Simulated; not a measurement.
# CH7NOSn at 8 levels of theory: results, times and hardware

CH7NOSn (SMILES [CH3][SnH]([NH2])[OH]) has 11 atoms, and is taken here as neutral and with spin multiplicity 1. A run at the CCSD(T)/def2-TZVPP level (241 basis functions) finished in 2.5 min, on 4 threads of an Arm Neoverse V2. Every run below took under five minutes.

Neighbour distances include: Sn–O 1.97 Å, Sn–N 2.02 Å, Sn–C 2.13 Å, Sn–H 1.71 Å. Single points, run with an electronic-structure code. Settings: core potential. Hardware for each run: 4 threads of an Arm Neoverse V2.

| Method | Basis | Energy (hartree) | Correlation energy (hartree) | HOMO–LUMO gap (eV) | Dipole (D) | Wall time | Notes |
| --- | --- | --- | --- | --- | --- | --- | --- |
| PBE-D4 | def2-TZVPP (241 functions) | −386.48656 | – | 5.07 | 2.39 | 1.9 s | also forces |
| r²SCAN-D4 | def2-TZVPP (241 functions) | −386.68116 | – | 5.79 | 2.45 | 3.3 s | also forces |
| PBE0-D4 | def2-TZVPP (241 functions) | −386.50663 | – | 7.39 | – | 2.0 s |  |
| ωB97M-V | def2-TZVPP (241 functions) | −386.56799 | – | 11.26 | 2.53 | 8.0 s | also forces |
| ωB97X-V | def2-TZVPP (241 functions) | −386.62065 | – | 11.75 | – | 6.0 s |  |
| B2PLYP | def2-TZVPP (241 functions) | −386.35157 | – | – | – | 3.8 s | 7 frozen orbitals |
| MP2 | def2-QZVPP (463 functions) | −385.94968 | −1.23766 | – | – | 14 s | 7 frozen orbitals |
| CCSD(T) | def2-TZVPP (241 functions) | −385.73271 | −1.03185 | – | – | 2.5 min | 7 frozen orbitals |

With matching settings and hardware, r²SCAN-D4/def2-TZVPP took about 1.8 times as long as PBE-D4/def2-TZVPP, and ωB97M-V/def2-TZVPP about 4.3 times. No ratio to PBE-D4/def2-TZVPP is drawn for the other higher levels, since the runs differ in settings.

The CCSD(T)/def2-TZVPP run was launched with `dft run in.yaml --threads 4 --pin off --events-out ev --progress --plain --max-ram 10444MiB`.

Each time is the wall time of a single run on a shared host, where other jobs can slow it. The program was a development build of December 2026, and later builds may differ in speed. Unless noted, its times include a search for a lower state from other starts. Results belong to these settings; their convergence is not shown here.
